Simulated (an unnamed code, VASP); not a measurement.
# The cost of calculations on In7Ga9Sb9As7

The system is an interface cell of composition In7Ga9Sb9As7. A run at the HSE06 level (32 atoms, 4×4×1 k mesh) finished in 1.9 min in the unnamed code, on one NVIDIA H100 GPU and 4 threads of an AMD EPYC 7R13 (Zen 3).

Cell: 32 atoms, edges of 4.323, 4.323 and 48.652 Å, angles of 90°. Single point with forces, populations and analysis of states, run with the unnamed code. Settings: plane waves to 420 eV with PAW; a 4×4×1 k mesh; no spin polarisation. HSE06 took 1.9 min on one NVIDIA H100 GPU and 4 threads of an AMD EPYC 7R13 (Zen 3). Result: gap 0.35 eV, largest force 0.071 eV/Å.

Another structure of this composition: 32 atoms, edges of 4.304, 4.304 and 48.904 Å, angles of 90°. Single point with forces and stress, computed with VASP 6.6.1. Settings: plane waves to 400 eV with PAW (As, Ga_d, In_d, Sb); a 6×6×1 k mesh; no spin polarisation; PBEsol. Result: gap 0.01 eV, largest force 1.350 eV/Å.

The forces show that the atoms are well away from equilibrium.

The HSE06 run was launched with `dft run in.yaml --threads 4 --pin off --max-ram 38950MiB --runs-dir r --events-out ev --progress --plain --backend cuda --devices 0, --max-vram 37GiB`.

Times are wall-clock times, each measured once on a host shared with other jobs, which makes it rough. Other jobs may have used the GPU too. The unnamed code was a development build of December 2026, and later builds may differ in speed. Gaps lie between the cell's highest filled and lowest empty level on the k mesh. Results belong to these settings; their convergence is not shown here.
